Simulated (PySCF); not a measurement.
Timings for SbHCl3F: PBE, CCSD(T) and more

SbHCl3F has 6 atoms, and is taken here as neutral and with spin multiplicity 1. A run at the CCSD(T)/def2-SVP level (99 basis functions) finished in 48 s in PySCF, on 2 threads of an Intel Xeon Platinum 8488C (Sapphire Rapids). Every run below took under a minute.

Neighbour distances: Sb–Cl 2.31 to 2.69 Å, Sb–F 2.22 Å, F–H 1.03 Å. The geometry comes from a search for a transition state. Single points, run with PySCF 2.14.0. Settings: density fitting; core potential. Hardware for each run: 2 threads of an Intel Xeon Platinum 8488C (Sapphire Rapids).

Method     Basis                       Energy (hartree)  Correlation energy (hartree)  HOMO–LUMO gap (eV)  Dipole (D)  Wall time  Notes
PBE-D4     def2-TZVPP (221 functions)  −1720.85259       –                             3.49                1.80        18 s
SVWN5      def2-TZVPP (221 functions)  −1716.08025       –                             3.39                1.80        13 s
r²SCAN-D4  def2-TZVPP (221 functions)  −1721.46444       –                             3.86                1.84        27 s
B3LYP-D4   def2-TZVPP (221 functions)  −1721.63249       –                             4.87                2.01        13 s
PBE0-D4    def2-TZVPP (221 functions)  −1720.95869       –                             5.28                1.95        13 s
ωB97M-V    def2-TZVPP (221 functions)  −1721.36161       –                             9.15                1.98        57 s
B2PLYP     def2-TZVPP (221 functions)  −1720.84048       –                             –                   –           14 s       20 frozen orbitals
MP2        def2-TZVPP (221 functions)  −1719.13437       −1.19385                      –                   –           4.8 s      20 frozen orbitals
CCSD(T)    def2-SVP (99 functions)     −1718.10044       −0.77903                      –                   –           48 s       20 frozen orbitals

At the same numerical settings on the same kind of machine, ωB97M-V/def2-TZVPP took about 3.1 times as long as PBE-D4/def2-TZVPP, B2PLYP/def2-TZVPP about 0.75 times and MP2/def2-TZVPP about 0.26 times. A ratio under one can come from fewer iterations or a quieter host. No ratio to PBE-D4/def2-TZVPP is drawn for CCSD(T)/def2-SVP, since the runs differ in settings.

The CCSD(T)/def2-SVP run was launched with:
    python input.py

Each time is the wall time of a single run on a host shared with other jobs, which makes it rough. The results hold for the settings shown, and need not be converged.
